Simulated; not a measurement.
# What r²SCAN and CCSD(T) cost for C4H5N3

C4H5N3 (SMILES N=Cc1ncc[nH]1) has 12 atoms, and is taken here as neutral and with spin multiplicity 1. A run at the CCSD(T)/def2-SVP level (123 basis functions) finished in 26 s, on 2 threads of an AMD EPYC 7R43 (Zen 3). Every run below took under a minute.

Neighbour distances: C–N 1.28 to 1.37 Å, C–C 1.39 to 1.45 Å, N–H 1.02 Å, C–H 1.09 to 1.11 Å. Single points, computed with an electronic-structure code. Hardware for each run: 2 threads of an AMD EPYC 7R43 (Zen 3).
- MP2 (def2-TZVPP, 287 functions; 7 frozen orbitals): 11 s; energy −319.06297 hartree, correlation energy −1.23397 hartree
- CCSD(T) (def2-SVP, 123 functions; 7 frozen orbitals): 26 s; energy −318.55488 hartree, correlation energy −1.08528 hartree

No ratio is drawn from the two times, since the runs differ in settings.

Another geometry was used too. Neighbour distances: C–N 1.27 to 1.36 Å, C–C 1.38 to 1.44 Å, N–H 1.01 to 1.02 Å, C–H 1.07 to 1.09 Å. Single point, run with an electronic-structure code. Settings: def2-SVP (123 functions); no search from other starts. r²SCAN-D4 took 2.0 s on 2 threads of an AMD EPYC 7R43 (Zen 3). Result: energy −319.26192 hartree.

The CCSD(T)/def2-SVP run was launched with `dft run input.yaml --threads 2 --pin off --max-ram 4350MiB --events-out events.jsonl --progress --plain --runs-dir runs`.

Each time is the wall time of a single run on a shared host, where other jobs can slow it. The times of the program are those of a development build of December 2026. Unless noted, its times include a search for a lower state from other starts. The results hold for the settings shown, and need not be converged.
